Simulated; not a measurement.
NaLi2: results and run times by method

NaLi2 has 3 atoms, and is taken here as neutral and with spin multiplicity 2. A run at the CCSD(T)/def2-TZVPD level (69 basis functions) finished in 1.6 s, on 4 threads of an Arm Neoverse V2, building on an earlier run.

Neighbour distances: Na–Li 3.07 to 3.63 Å, Li–Li 2.77 Å. Single points, run with an electronic-structure code. Settings: unrestricted; no search from other starts. Hardware for each run: 4 threads of an Arm Neoverse V2.

Method    Basis                      Energy (hartree)  Correlation energy (hartree)  Wall time  Notes
PBE       def2-TZVP (60 functions)   −177.13455        –                             0.55 s     started from an earlier run
r²SCAN    def2-TZVP (60 functions)   −177.25065        –                             1.4 s      started from an earlier run
HF        6-31G (31 functions)       −176.71471        –                             0.15 s
B3LYP     def2-TZVP (60 functions)   −177.32242        –                             0.60 s     started from an earlier run
BHLYP     def2-TZVP (60 functions)   −177.27926        –                             0.60 s     started from an earlier run
r²SCANh   def2-TZVP (60 functions)   −177.24772        –                             1.4 s      started from an earlier run
PBE-QIDH  def2-TZVP (60 functions)   −177.12065        –                             0.90 s     1 frozen orbital; started from an earlier run
MP2       def2-TZVP (60 functions)   −176.97001        −0.24056                      0.20 s     1 frozen orbital; started from an earlier run
RPA@PBE   def2-TZVP (60 functions)   −177.16331        −0.44698                      0.70 s     1 frozen orbital; started from an earlier run
CCSD(T)   def2-TZVPD (69 functions)  −177.00335        −0.27368                      1.6 s      1 frozen orbital; started from an earlier run

No ratio to PBE/def2-TZVP is drawn for the higher levels, because of different settings or a start from an earlier run. ⟨S²⟩ of the unrestricted determinant reaches 1.09, against 0.75 for a pure spin state. The T1 diagnostic reaches 0.057, so coupled cluster is less dependable here than usual.

The CCSD(T)/def2-TZVPD run was launched with:
    dft run in.yaml --threads 4 --pin off --events-out ev --progress --plain --max-ram 3916MiB

Each time is the wall time of a single run on a shared host, where other jobs can slow it. The times of the program are those of a development build of December 2026. The results hold for the settings shown, and need not be converged.
